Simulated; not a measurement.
# The cost of calculations on B2NH3

B2NH3 (SMILES BB=N) has 6 atoms, and is taken here as neutral and with spin multiplicity 1. A run at the CCSD(T)/def2-TZVPP level (135 basis functions) took 7.5 s, on 1 thread of an Intel Xeon 6975P-C (Granite Rapids). Every run below took under ten seconds.

Neighbour distances: B–N 1.25 Å, B–B 1.62 Å, N–H 0.99 Å, B–H 1.17 Å. Single points, computed with an electronic-structure code. Each run used 1 thread of an AMD EPYC (Zen 3).
- r²SCAN-D4 (def2-SVP, 57 functions; no search from other starts): 1.6 s; energy −106.07156 hartree
- HF (STO-3G, 18 functions): 0.20 s; energy −104.19276 hartree

No ratio is drawn from the two times, since the runs differ in settings.

Another geometry was used too. Neighbour distances: B–N 1.25 Å, B–B 1.66 Å, N–H 1.00 Å, B–H 1.21 Å. Single point, run with an electronic-structure code. Settings: def2-TZVPP (135 functions). CCSD(T) (3 frozen orbitals) took 7.5 s on 1 thread of an Intel Xeon 6975P-C (Granite Rapids). Result: energy −106.01875 hartree, correlation energy −0.43703 hartree.

The CCSD(T)/def2-TZVPP run was launched with `dft run input.yaml --threads 1 --pin off --max-ram 2610MiB --events-out events.jsonl --progress --plain --runs-dir runs`.

Each time is the wall time of a single run on a shared host, where other jobs can slow it. The program was a development build of December 2026, and later builds may differ in speed. Unless noted, its times include a search for a lower state from other starts. Results belong to these settings; their convergence is not shown here.
